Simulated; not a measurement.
# What PBE and r²SCAN cost for Ta5Ru6

The system is a slab of composition Ta5Ru6. A run at the r²SCAN level (11 atoms, 9×9×1 k mesh) needed 36 s, on 2 threads of an Intel Xeon Platinum 8488C (Sapphire Rapids). Every run below took under ten minutes.

Cell: 11 atoms, edges of 4.462, 4.462 and 24.107 Å, angles of 90°, 90° and 120°. Single points with forces and stress, run with an electronic-structure code. Settings: a 9×9×1 k mesh; no spin polarisation. Each one ran with 2 threads of an Intel Xeon Platinum 8488C (Sapphire Rapids).

| Method | Basis | Gap (eV) | Largest force (eV/Å) | Wall time | Notes |
| --- | --- | --- | --- | --- | --- |
| PBE | PAW, 420 eV | none | 2.505 | 24 s | also fields on a grid |
| r²SCAN | PAW, 550 eV | none | 2.908 | 36 s |  |

No cost ratio is given, since the runs differ in settings. The forces show that the atoms are well away from equilibrium.

The starting cell is the same as above. Relaxation of the atoms, computed with an electronic-structure code. Further output: fields on a grid. Settings: plane waves to 500 eV with PAW; a 9×9×1 k mesh; no spin polarisation. r²SCAN took 5.4 min on 2 threads of an Intel Xeon Platinum 8488C (Sapphire Rapids). Result: no gap.

The r²SCAN (single point) run was launched with `dft run input.yaml --threads 2 --pin off --max-ram 5120MiB --backend cpu --events-out ev --progress --plain --runs-dir out`.

Each time is the wall time of a single run on a shared host, where other jobs can slow it. The times of the program are those of a development build of December 2026. The results hold for the settings shown, and need not be converged.
